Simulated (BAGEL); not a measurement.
# What HF and B3LYP cost for SiH2O2Cl

SiH2O2Cl has 6 atoms, and is taken here with a charge of +1 and with spin multiplicity 1. A run at the B3LYP/def2-SVPD level (113 basis functions) took 9.0 s in BAGEL, on 1 thread of an Arm Neoverse V2. Every run below took under ten seconds.

Neighbour distances: Si–Cl 2.08 Å, Si–O 1.63 Å, O–H 0.96 Å. Single points, run with BAGEL 1.2.2. Settings: def2-SVPD (113 functions); density fitting with qzvpp-jkfit. Each one ran with 1 thread of an Arm Neoverse V2.
- HF: 1.9 s; energy −898.77628 hartree, HOMO–LUMO gap 11.39 eV
- B3LYP: 9.0 s; energy −900.82118 hartree, HOMO–LUMO gap 4.18 eV
- PBE0: 9.3 s; energy −900.35753 hartree, HOMO–LUMO gap 4.71 eV

No ratio to HF is drawn for B3LYP or PBE0, because of a very short run.

The B3LYP run was launched with `BAGEL_NUM_THREADS=1 BAGEL calc.json > calc.out`.

Times are wall-clock times, each measured once on a shared host, where other jobs can slow it. The results hold for the settings shown, and need not be converged.
